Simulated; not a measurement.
# CHNSe at 8 levels of theory: results, times and hardware

CHNSe has 4 atoms, and is taken here with a charge of +1 and with spin multiplicity 2. A run at the CCSD(T)/def2-TZVPP level (124 basis functions) needed 24 s, on 2 threads of an Arm Neoverse V2.

Neighbour distances: C–Se 1.71 Å, C–N 1.19 Å, N–H 1.00 Å. Single points, run with an electronic-structure code. Settings: unrestricted. Hardware for each run: 2 threads of an Arm Neoverse V2.

| Method | Basis | Energy (hartree) | Correlation energy (hartree) | Wall time | Notes |
| --- | --- | --- | --- | --- | --- |
| PBE-D4 | def2-TZVPP (124 functions) | −2494.22348 | – | 4.4 s |  |
| r²SCAN-D4 | def2-TZVPP (124 functions) | −2494.62362 | – | 11 s |  |
| B3LYP-D4 | def2-TZVPP (124 functions) | −2494.72380 | – | 4.1 s |  |
| PBE0-D4 | def2-TZVPP (124 functions) | −2494.29110 | – | 6.0 s |  |
| ωB97M-V | def2-TZVPP (124 functions) | −2494.52012 | – | 23 s |  |
| B2PLYP | def2-TZVPP (124 functions) | −2494.23565 | – | 9.5 s | 11 frozen orbitals |
| MP2 | def2-QZVPP (233 functions) | −2493.38315 | −0.87928 | 38 s | 11 frozen orbitals |
| CCSD(T) | def2-TZVPP (124 functions) | −2493.06049 | −0.60777 | 24 s | 11 frozen orbitals |

No ratio to PBE-D4/def2-TZVPP is drawn for the higher levels, because of different settings or searches for a lower state. ⟨S²⟩ of the unrestricted determinant reaches 0.92, against 0.75 for a pure spin state.

The CCSD(T)/def2-TZVPP run was launched with `dft run in.yaml --threads 2 --pin off --events-out ev --progress --plain --max-ram 4352MiB`.

Times are wall-clock times, each measured once on a host shared with other jobs, which makes it rough. The times of the program are those of a development build of December 2026. Unless noted, its times include a search for a lower state from other starts. The results hold for the settings shown, and need not be converged.
